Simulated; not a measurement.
# How long does r²SCAN take for C2H5AlCaO?

C2H5AlCaO has 10 atoms, and is taken here as neutral and with spin multiplicity 1. A run at the r²SCAN-D4/def2-SVP level (109 basis functions) finished in 2.5 s, on 2 threads of an Arm Neoverse V2. Every run below took under ten seconds.

Neighbour distances include: Ca–Al 2.79 Å, Ca–O 2.31 Å, Ca–C 2.52 to 2.69 Å, Al–O 1.74 Å. Single points, run with an electronic-structure code. Each one ran with 2 threads of an Arm Neoverse V2.
- r²SCAN-D4 (def2-SVP, 109 functions; no search from other starts): 2.5 s; energy −1074.04231 hartree
- HF (STO-3G, 42 functions): 0.20 s; energy −1060.47422 hartree

No cost ratio is given, since the runs differ in settings.

The r²SCAN-D4/def2-SVP run was launched with `dft run input.yaml --threads 2 --pin off --max-ram 4350MiB --events-out events.jsonl --progress --plain --runs-dir runs`.

Times are wall-clock times, each measured once on a host shared with other jobs, which makes it rough. The times of the program are those of a development build of December 2026. Unless noted, its times include a search for a lower state from other starts. The results hold for the settings shown, and need not be converged.
